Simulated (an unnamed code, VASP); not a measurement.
# How long does HSE06 take for SiC3?

The system is a crystal of composition SiC3. A run at the HSE06 level (8 atoms, 6×6×4 k mesh) needed 26 s in the unnamed code, on 8 threads of an Intel Xeon Platinum 8488C (Sapphire Rapids).

Cell: 8 atoms, space group C2/m, edges of 2.825, 4.903 and 5.031 Å, angles of 99.7°, 90° and 106.7°, 8.21 Å³ per atom. Single points with forces and stress, computed with the unnamed code. Settings: no spin polarisation.

| Method | Basis | k mesh | Gap (eV) | Pressure (GPa) | Largest force (eV/Å) | Wall time | Hardware | Notes |
| --- | --- | --- | --- | --- | --- | --- | --- | --- |
| PBEsol | PAW (an earlier set), 420 eV | 6×6×4 | 0.42 | 0.0 | 0.009 | 2.1 s | 3 threads, Intel Xeon at 2.3 GHz |  |
| r²SCAN | PAW (an earlier set), 500 eV | 14×14×8 | 0.71 | 2.1 | 0.519 | 18 s | 4 threads, Intel Xeon Platinum 8488C (Sapphire Rapids) |  |
| HSE06 | PAW (an earlier set), 420 eV | 6×6×4 | 1.43 | −1.6 | 0.331 | 26 s | 8 threads, Intel Xeon Platinum 8488C (Sapphire Rapids) | also bands on a path and fields on a grid |

No ratio to PBEsol is drawn for r²SCAN or HSE06, since the runs differ in hardware and settings. The gap is 1.01 eV wider with HSE06 than with PBEsol.

Starting cell: 8 atoms, space group C2/m, edges of 2.852, 4.939 and 4.939 Å, angles of 99.6°, 90° and 106.8°, 8.20 Å³ per atom. Relaxations of cell and atoms, run with VASP 6.6.1. Settings: an 8×8×4 k mesh; no spin polarisation.

| Method | Basis | Relaxed volume (Å³/atom) | Gap (eV) |
| --- | --- | --- | --- |
| PBE | PAW (C, Si), 600 eV | 8.36 | 0.62 |
| r²SCAN | PAW (C, Si), 660 eV | 8.29 | 0.90 |

The HSE06 run was launched with `dft run input.yaml --threads 8 --pin off --max-ram 22528MiB --backend cpu --events-out ev --progress --plain --runs-dir out`.

Each time is the wall time of a single run on a host shared with other jobs, which makes it rough. The times of the unnamed code are those of a development build of December 2026. Gaps are read on the k mesh, which can miss the band edges. The results hold for the settings shown, and need not be converged.
